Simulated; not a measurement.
# Timings for C6H4CoO8: PBE, PBE-QIDH and more

C6H4CoO8 has 19 atoms, and is taken here with a charge of −1 and with spin multiplicity 1. A run at the PBE-QIDH/def2-TZVP level (503 basis functions) finished in 7.0 s, on one NVIDIA H100 GPU and 2 threads of an AMD EPYC 7R13 (Zen 3), building on an earlier run. Every run below took under a minute.

Neighbour distances: Co–O 1.89 to 1.91 Å, C–O 1.23 to 1.29 Å, C–C 1.53 to 1.54 Å, C–H 1.10 to 1.11 Å. Single points, computed with an electronic-structure code. Settings: no search from other starts. Each run used one NVIDIA H100 GPU and 2 threads of an AMD EPYC 7R13 (Zen 3).

| Method | Basis | Energy (hartree) | HOMO–LUMO gap (eV) | Wall time | Notes |
| --- | --- | --- | --- | --- | --- |
| BLYP-D4 | def2-TZVP (503 functions) | −2216.17609 | – | 8.0 s | density fitting; started from an earlier run |
| PBE-D4 | def2-TZVP (503 functions) | −2215.09544 | – | 7.5 s | density fitting; started from an earlier run |
| r²SCAN-D4 | def2-TZVP (503 functions) | −2215.76023 | 0.05 | 8.0 s | density fitting; started from an earlier run |
| B3LYP | def2-SVP (247 functions) | −2214.99609 | – | 13 s |  |
| PBE0-D4 | def2-TZVP (503 functions) | −2215.00999 | 1.67 | 7.0 s | density fitting |
| ωB97M-V | def2-TZVP (503 functions) | −2215.82719 | 5.99 | 11 s | density fitting; started from an earlier run |
| PBE-QIDH | def2-TZVP (503 functions) | −2214.64519 | – | 7.0 s | 19 frozen orbitals; density fitting; started from an earlier run |

No ratio to PBE-D4/def2-TZVP is drawn for the higher levels, because of different settings or a start from an earlier run.

The PBE-QIDH/def2-TZVP run was launched with `dft run in.yaml --threads 2 --pin off --events-out ev --progress --plain --max-ram 32768MiB --backend cuda --devices 0, --max-vram 18GiB`.

Each time is the wall time of a single run on a host shared with other jobs, which makes it rough. Other jobs may have used the GPU too. The times of the program are those of a development build of December 2026. Results belong to these settings; their convergence is not shown here.
